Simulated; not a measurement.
# C4H6BBrF2 at 3 levels of theory: results, times and hardware

C4H6BBrF2 (SMILES CC(=CCBr)B(F)F) has 14 atoms, and is taken here as neutral and with spin multiplicity 1. A run at the CCSD(T)/def2-SVP level (160 basis functions) took 4.2 min, on 2 threads of an Arm Neoverse N1.

Neighbour distances include: C–Br 1.96 Å, B–F 1.32 Å, C–C 1.35 to 1.50 Å, B–C 1.55 Å. Single points, computed with an electronic-structure code. Hardware for each run: 2 threads of an Arm Neoverse N1.

| Method | Basis | Energy (hartree) | Correlation energy (hartree) | Wall time | Notes |
| --- | --- | --- | --- | --- | --- |
| MP2 | def2-TZVPP (349 functions) | −2952.75075 | −1.52432 | 45 s | 16 frozen orbitals |
| CCSD(T) | def2-SVP (160 functions) | −2951.76552 | −1.30374 | 4.2 min | 16 frozen orbitals |

No ratio is drawn from the two times, since the runs differ in settings.

Another geometry was used too. Neighbour distances include: C–Br 1.98 Å, B–F 1.32 Å, C–C 1.34 to 1.50 Å, B–C 1.56 Å. Single point, computed with an electronic-structure code. Settings: def2-SVP (160 functions); no search from other starts. r²SCAN-D4 took 7.5 s on 2 threads of an Arm Neoverse N1. Result: energy −2954.04633 hartree, HOMO–LUMO gap 4.15 eV.

The CCSD(T)/def2-SVP run was launched with `dft run input.yaml --threads 2 --pin off --max-ram 5220MiB --events-out events.jsonl --progress --plain --runs-dir runs`.

Times are wall-clock times, each measured once on a host shared with other jobs, which makes it rough. The times of the program are those of a development build of December 2026. Unless noted, its times include a search for a lower state from other starts. The results hold for the settings shown, and need not be converged.
